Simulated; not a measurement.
# Zn15Sn16BiP32 at 2 levels of theory: results, times and hardware

The system is a supercell of composition Zn15Sn16BiP32 with a charge of +1 per cell. A run at the HSE06 level (64 atoms, 1×1×1 shifted k mesh) took 41 s, on one NVIDIA GB300 GPU and 8 threads of an Arm Neoverse V2. Every run below took under a minute.

Cell: 64 atoms, edges of 11.244, 11.244 and 11.281 Å, angles of 90°, 22.28 Å³ per atom. Single point with forces, populations and analysis of states, computed with an electronic-structure code. Settings: plane waves to 420 eV with PAW; a 1×1×1 shifted k mesh; no spin polarisation; symmetry off. HSE06 took 41 s on one NVIDIA GB300 GPU and 8 threads of an Arm Neoverse V2. Result: gap 1.75 eV, largest force 0.405 eV/Å.

Starting cell: 64 atoms, edges of 11.244, 11.244 and 11.281 Å, angles of 90°, 22.28 Å³ per atom. Its atoms' positions may differ from those above. Relaxation of the atoms, run with an electronic-structure code. Further output: populations. Settings: plane waves to 420 eV with PAW; a 1×1×1 shifted k mesh; no spin polarisation; symmetry off. PBEsol took 9.9 s on one NVIDIA GB300 GPU and 8 threads of an Arm Neoverse V2. Result: gap 1.13 eV.

The HSE06 run was launched with `dft run in.yaml --threads 8 --pin off --max-ram 118750MiB --runs-dir r --events-out ev --progress --plain --backend cuda --devices 0,`.

Each time is the wall time of a single run on a shared host, where other jobs can slow it. Other jobs may have used the GPU too. The program was a development build of December 2026, and later builds may differ in speed. Gaps lie between the cell's highest filled and lowest empty level on the k mesh. The results hold for the settings shown, and need not be converged.
